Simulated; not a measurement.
What PBE and r²SCAN cost for CrO3

The system is a crystal of composition CrO3. A run at the r²SCAN level (16 atoms, 4×4×3 k mesh) needed 87 s, on 1 thread of an Arm Neoverse V2. Every run below took under five minutes.

Cell: 16 atoms, space group Pna2_1, edges of 5.561, 5.338 and 8.667 Å, angles of 90°, 16.08 Å³ per atom. Single points with forces, stress, populations and field gradients, run with an electronic-structure code. Settings: a 4×4×3 k mesh; no spin polarisation. Each one ran with 1 thread of an Arm Neoverse V2.

Method  Basis        Gap (eV)  Pressure (GPa)  Largest force (eV/Å)  Wall time  Notes
PBE     PAW, 420 eV  1.48      −2.5            0.762                 41 s       also fields on a grid
PBEsol  PAW, 420 eV  1.45      −5.7            1.238                 39 s
r²SCAN  PAW, 500 eV  1.72      −6.9            1.515                 87 s

No ratio to PBE is drawn for r²SCAN, since the runs differ in settings. The forces show that the atoms are well away from equilibrium.

The r²SCAN run was launched with:
    dft run input.yaml --threads 1 --pin off --max-ram 2560MiB --backend cpu --events-out ev --progress --plain --runs-dir out

Each time is the wall time of a single run on a host shared with other jobs, which makes it rough. The times of the program are those of a development build of December 2026. Gaps are read on the k mesh, which can miss the band edges. Results belong to these settings; their convergence is not shown here.
